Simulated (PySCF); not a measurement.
# The cost of calculations on EuB2H8

EuB2H8 has 11 atoms, and is taken here as neutral and with spin multiplicity 1. A run at the TPSSh level (99 basis functions) finished in 12 s in PySCF, on 2 threads of an Intel Xeon Platinum 8259CL (Cascade Lake), building on an earlier run. Every run below took under a minute.

Neighbour distances: Eu–B 2.62 Å, Eu–H 2.44 Å, B–H 1.21 to 1.26 Å. Single points with forces, run with PySCF 2.14.0. Settings: Eu lcecp-0-SVP with ECP53, B def2-SVP, H def2-SVP (99 functions); density fitting; 7 f electrons in the core, outside the multiplicity; started from an earlier run. Each run used 2 threads of an Intel Xeon Platinum 8259CL (Cascade Lake).

| Method | Energy (hartree) | HOMO–LUMO gap (eV) | Dipole (D) | Wall time |
| --- | --- | --- | --- | --- |
| TPSSh | −83.91329 | 5.48 | 0.04 | 12 s |
| ωB97X | −83.86712 | 10.55 | 0.04 | 9.6 s |

No cost ratio is given, because of a start from an earlier run.

The TPSSh run was launched with `OMP_NUM_THREADS=2 python run.py`.

Each time is the wall time of a single run on a host shared with other jobs, which makes it rough. The results hold for the settings shown, and need not be converged.
